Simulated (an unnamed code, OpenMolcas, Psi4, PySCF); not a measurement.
# What PBE and CCSD(T) cost for C4H6

C4H6 has 10 atoms, and is taken here as neutral and with spin multiplicity 1. A run at the CCSD(T)/cc-pVQZ level (400 basis functions) needed 21 s in the unnamed code, on one NVIDIA H100 GPU and 2 threads of an AMD EPYC 7R13 (Zen 3).

Neighbour distances: C–C 1.49 to 1.50 Å, C–H 1.08 to 1.09 Å. Single points, run with the unnamed code.

| Method | Basis | Energy (hartree) | Correlation energy (hartree) | HOMO–LUMO gap (eV) | Wall time | Hardware | Notes |
| --- | --- | --- | --- | --- | --- | --- | --- |
| PBE | cc-pVQZ (400 functions) | −155.80263 | – | 6.22 | 4.3 s | 1 × NVIDIA H100 + 2 threads, AMD EPYC 7R13 (Zen 3) |  |
| r²SCAN | cc-pVQZ (400 functions) | −155.91742 | – | – | 3.5 s | 1 × NVIDIA H100 + 2 threads, AMD EPYC 7R13 (Zen 3) |  |
| HF | cc-pVQZ (400 functions) | −154.93431 | – | – | 18 s | 1 thread, AMD EPYC 7R13 (Zen 3) | unrestricted |
| B3LYP | cc-pVQZ (400 functions) | −156.01783 | – | – | 4.7 s | 1 × NVIDIA H100 + 2 threads, AMD EPYC 7R13 (Zen 3) |  |
| PBE0 | cc-pVQZ (400 functions) | −155.82512 | – | 8.12 | 3.1 s | 1 × NVIDIA H100 + 2 threads, AMD EPYC 7R13 (Zen 3) |  |
| ωB97M-V | cc-pVQZ (400 functions) | −155.93423 | – | 11.50 | 3.5 s | 1 × NVIDIA H100 + 2 threads, AMD EPYC 7R13 (Zen 3) |  |
| B2PLYP | cc-pVQZ (400 functions) | −155.87519 | – | – | 6.0 s | 1 × NVIDIA H100 + 2 threads, AMD EPYC 7R13 (Zen 3) | 4 frozen orbitals |
| RPA@PBE | cc-pVQZ (400 functions) | −156.06682 | −1.16676 | – | 7.5 s | 1 × NVIDIA H100 + 2 threads, AMD EPYC 7R13 (Zen 3) | 4 frozen orbitals |
| SC-NEVPT2(8,8) | cc-pVDZ (86 functions) | −155.41740 | – | – | 12 s | 1 × NVIDIA H100 + 2 threads, AMD EPYC 7R13 (Zen 3) | frozen core |
| CCSD(T) | cc-pVQZ (400 functions) | −155.69793 | −0.76361 | – | 21 s | 1 × NVIDIA H100 + 2 threads, AMD EPYC 7R13 (Zen 3) | 4 frozen orbitals |
| CCSDT(Q) | cc-pVDZ (86 functions) | −155.49447 | −0.61118 | – | 13 s | 1 × NVIDIA H100 + 2 threads, AMD EPYC 7R13 (Zen 3) | 4 frozen orbitals |
| CCSDTQ | STO-3G (26 functions) | −153.27665 | −0.27803 | – | 15 s | 1 × NVIDIA H100 + 2 threads, AMD EPYC 7R13 (Zen 3) | 4 frozen orbitals |

No ratio to PBE/cc-pVQZ is drawn for the higher levels, because of different settings or a GPU on a shared host.

Another geometry was used too. Neighbour distances: C–C 1.48 to 1.49 Å, C–H 1.08 to 1.09 Å. Single points, computed with Psi4 1.11. Settings: cc-pVDZ (86 functions).

| Method | Energy (hartree) | Correlation energy (hartree) | HOMO–LUMO gap (eV) | Dipole (D) | Hardware | Notes |
| --- | --- | --- | --- | --- | --- | --- |
| BLYP | −155.85663 | – | 6.89 | 0.72 | 1 thread, Intel Xeon Platinum 8375C (Ice Lake) | also forces |
| M06-L | −155.94909 | – | 7.84 | 0.72 | 1 thread, Intel Xeon Platinum 8375C (Ice Lake) | also forces |
| HF | −154.88356 | – | 14.92 | 0.74 | 1 thread, Intel Xeon 6975P-C (Granite Rapids) | also forces |
| CAM-B3LYP | −155.85533 | – | 11.41 | 0.73 | 1 thread, Intel Xeon Platinum 8375C (Ice Lake) | also forces |
| DSD-PBEP86 | −155.60318 | – | – | – | 1 thread, AMD EPYC 7R43 (Zen 3) | 4 frozen orbitals; density fitting for correlation |
| MP2 | −155.43294 | −0.54939 | – | – | 1 thread, Intel Xeon 6975P-C (Granite Rapids) | 4 frozen orbitals |
| MP3 | −155.46611 | −0.58256 | – | – | 1 thread, AMD EPYC 7R43 (Zen 3) | 4 frozen orbitals |
| CCSD(T) | −155.49162 | −0.60806 | – | – | 1 thread, Intel Xeon Platinum 8259CL (Cascade Lake) | 4 frozen orbitals |

MP2 gives 90 % of the correlation energy of CCSD(T).

The geometry is the same as just above. Single points, run with PySCF 2.14.0.

| Method | Basis | Energy (hartree) | Correlation energy (hartree) | HOMO–LUMO gap (eV) | Dipole (D) | Hardware | Notes |
| --- | --- | --- | --- | --- | --- | --- | --- |
| PBE | cc-pVDZ (86 functions) | −155.74169 | – | 7.04 | 0.74 | 1 thread, Arm Neoverse V2 |  |
| r²SCAN | cc-pVDZ (86 functions) | −155.86066 | – | 7.87 | 0.75 | 1 thread, Arm Neoverse V2 |  |
| HF | 3-21G (48 functions) | −153.98380 | – | 17.06 | 0.89 | 1 thread, Arm Neoverse V2 |  |
| PBE0 | cc-pVDZ (86 functions) | −155.77077 | – | 9.17 | 0.74 | 1 thread, Arm Neoverse V2 |  |
| B2PLYP | cc-pVDZ (86 functions) | −155.76892 | – | – | – | 1 thread, Arm Neoverse V2 | 4 frozen orbitals |
| MP2 | 3-21G (48 functions) | −154.34004 | −0.35625 | – | – | 1 thread, Arm Neoverse V1 | 4 frozen orbitals; also forces |
| CCSD(T) | cc-pVDZ (86 functions) | −155.49162 | −0.60806 | – | – | 1 thread, Arm Neoverse V2 | 4 frozen orbitals |

The geometry is the same as just above. Single points, computed with OpenMolcas 26.06. Settings: cc-pVDZ (86 functions). Each run used 1 thread of an Arm Neoverse V2.

| Method | Energy (hartree) | Correlation energy (hartree) | HOMO–LUMO gap (eV) | Dipole (D) | Notes |
| --- | --- | --- | --- | --- | --- |
| PBE | −155.74170 | – | 7.04 | 0.74 | also forces |
| r²SCAN | −155.86067 | – | 7.87 | 0.75 | also forces |
| HF | −154.88356 | – | 14.92 | 0.74 | also forces |
| PBE0 | −155.77077 | – | 9.17 | 0.74 | also forces |
| B2PLYP | −155.76892 | – | – | – | 4 frozen orbitals |
| MP2 | −155.43294 | −0.54939 | – | – | 4 frozen orbitals |
| CCSD(T) | −155.49162 | −0.60806 | – | – | 4 frozen orbitals |

MP2 gives 90 % of the correlation energy of CCSD(T).

The CCSD(T)/cc-pVQZ run was launched with `dft run in.yaml --threads 2 --pin off --events-out ev --progress --plain --max-ram 24576MiB --backend cuda --devices 0, --max-vram 18GiB`.

Times are wall-clock times, each measured once on a host shared with other jobs, which makes it rough. Other jobs may have used the GPU too. The times of the unnamed code are those of a development build of December 2026. Unless noted, its times include a search for a lower state from other starts. The results hold for the settings shown, and need not be converged.
